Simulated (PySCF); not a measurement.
# Timings for Si3N3H9: KT2 and PBE0

Si3N3H9 has 15 atoms, and is taken here as neutral and with spin multiplicity 1. An NMR calculation at the PBE0/pcSseg-1 level (168 basis functions) needed 15 s in PySCF, on 1 thread of an Arm Neoverse V2. Every run below took under five minutes.

Neighbour distances: Si–Si 2.55 Å, Si–N 1.73 to 1.75 Å, Si–H 1.49 to 1.50 Å, N–H 1.01 Å. NMR calculations, run with PySCF 2.14.0 (with in-house routines). Settings: density fitting. Each one ran with 1 thread of an Arm Neoverse V2.
- KT2 (pcSseg-2, 363 functions): 71 s; mean H shielding 27.28 ppm, HOMO–LUMO gap 4.81 eV
- PBE0 (pcSseg-1, 168 functions; also field gradients): 15 s; mean H shielding 27.69 ppm, HOMO–LUMO gap 7.31 eV

No ratio is drawn from the two times, since the runs differ in settings.

Times are wall-clock times, each measured once on a host shared with other jobs, which makes it rough. The results hold for the settings shown, and need not be converged.
